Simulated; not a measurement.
# What PBE and r²SCAN cost for CoGa63HO96

The system is a supercell of composition CoGa63HO96. A run at the r²SCAN level (161 atoms, 1×1×1 k mesh) finished in 68 s, on one NVIDIA H100 GPU and 4 threads of an AMD EPYC 7R13 (Zen 3).

Cell: 161 atoms, edges of 12.456, 12.333 and 11.754 Å, angles of 90°, 103.7° and 90°, 10.90 Å³ per atom. Single points with forces, run with an electronic-structure code. Settings: spin-polarised; total moment held. Each run used one NVIDIA H100 GPU and 4 threads of an AMD EPYC 7R13 (Zen 3).

| Method | Basis | k mesh | Gap (eV) | Largest force (eV/Å) | Net moment (μB) | Wall time | Notes |
| --- | --- | --- | --- | --- | --- | --- | --- |
| PBE | PAW (an earlier set), 420 eV | 2×2×2 shifted | none | 0.887 | 1.00 | 88 s | started from an earlier run; also populations, field gradients and analysis of states |
| r²SCAN | PAW (an earlier set), 500 eV | 1×1×1 | 0.03 | – | 1.00 | 68 s |  |

No cost ratio is given, since the runs differ in settings. The forces show that the atoms are well away from equilibrium.

Times are wall-clock times, each measured once on a shared host, where other jobs can slow it. Other jobs may have used the GPU too. The program was a development build of December 2026, and later builds may differ in speed. With spin, its times can include a search for a lower state. Gaps lie between the cell's highest filled and lowest empty level on the k mesh. Some runs may not have reached the lowest state. The results hold for the settings shown, and need not be converged.
